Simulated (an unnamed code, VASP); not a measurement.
What HSE06 cost for Ge17H12

The system is a wire of composition Ge17H12. A run at the HSE06 level (29 atoms, 1×1×6 k mesh) took 41 s in the unnamed code, on one NVIDIA GB200 GPU and 8 threads of an Arm Neoverse V2.

Cell: 29 atoms, edges of 24.200, 24.200 and 4.013 Å, angles of 90°. Single point with forces, populations and analysis of states, run with the unnamed code. Settings: plane waves to 420 eV with PAW; a 1×1×6 k mesh; no spin polarisation. HSE06 took 41 s on one NVIDIA GB200 GPU and 8 threads of an Arm Neoverse V2. Result: gap 2.15 eV, largest force 0.304 eV/Å.

The cell is the same as above. Single point with forces, stress and fields on a grid, computed with VASP 6.6.1. Settings: plane waves to 520 eV with PAW (Ge_d, H); a 1×1×8 k mesh; no spin polarisation; PBEsol. Result: gap 1.47 eV, largest force 0.030 eV/Å.

A busy host probably lengthened the run of PBEsol.

The HSE06 run was launched with:
    dft run in.yaml --threads 8 --pin off --max-ram 118750MiB --runs-dir r --events-out ev --progress --plain --backend cuda --devices 0, --max-vram 170GiB

Times are wall-clock times, each measured once on a shared host, where other jobs can slow it. Other jobs may have used the GPU too. The unnamed code was a development build of December 2026, and later builds may differ in speed. Gaps lie between the cell's highest filled and lowest empty level on the k mesh. Results belong to these settings; their convergence is not shown here.
